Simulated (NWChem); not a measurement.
# How long does B3LYP-D2 take for C3H3ClNNa?

C3H3ClNNa has 9 atoms, and is taken here as neutral and with spin multiplicity 1. A run at the B3LYP-D2/def2-SVPD level took 50 s in NWChem, on 1 thread of an Intel Xeon Platinum 8488C (Sapphire Rapids). Every run below took under a minute.

Neighbour distances include: C–Cl 1.73 Å, Na–C 2.21 Å, C–N 1.25 Å, C–C 1.22 Å. No bond of normal length joins C2HNa and CH2ClN, which come within 2.78 Å. Single point, run with NWChem 7.3.0. Settings: def2-SVPD. B3LYP-D2 took 50 s on 1 thread of an Intel Xeon Platinum 8488C (Sapphire Rapids). Result: energy −792.98941 hartree.

Another geometry was used too. Neighbour distances include: C–Cl 1.73 Å, Na–C 2.21 Å, C–N 1.25 Å, C–C 1.22 Å. No bond of normal length joins C2HNa and CH2ClN, which come within 4.24 Å. Single point, run with NWChem 7.3.0. Settings: 3-21G. BLYP-D3(BJ) took 20 s on 1 thread of an AMD EPYC 9R14 (Zen 4). Result: energy −789.01313 hartree.

The B3LYP-D2/def2-SVPD run was launched with `nwchem work.nw > work.out`.

Each time is the wall time of a single run on a shared host, where other jobs can slow it. The results hold for the settings shown, and need not be converged.
